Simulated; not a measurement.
The cost of calculations on CH4OSb

CH4OSb has 7 atoms, and is taken here as neutral and with spin multiplicity 2. A run at the r²SCAN-D4/def2-SVP level (74 basis functions) finished in 4.5 s, on 1 thread of an Arm Neoverse V1. Every run below took under ten seconds.

Neighbour distances: C–O 1.22 Å, Sb–H 1.71 to 1.72 Å, C–H 1.10 Å. No bond of normal length joins CH2O and SbH2, which come within 2.72 Å. Single points, run with an electronic-structure code. Settings: unrestricted. Each run used 1 thread of an Arm Neoverse V1.

Method     Basis                    Energy (hartree)  Wall time  Notes
r²SCAN-D4  def2-SVP (74 functions)  −355.84347        4.5 s      no search from other starts; core potential
HF         STO-3G (41 functions)    −6364.84370       1.0 s

No cost ratio is given, since the runs differ in settings. ⟨S²⟩ of the unrestricted determinant reaches 1.04, against 0.75 for a pure spin state.

The r²SCAN-D4/def2-SVP run was launched with:
    dft run input.yaml --threads 1 --pin off --max-ram 2610MiB --events-out events.jsonl --progress --plain --runs-dir runs

Each time is the wall time of a single run on a shared host, where other jobs can slow it. The times of the program are those of a development build of December 2026. Unless noted, its times include a search for a lower state from other starts. Results belong to these settings; their convergence is not shown here.
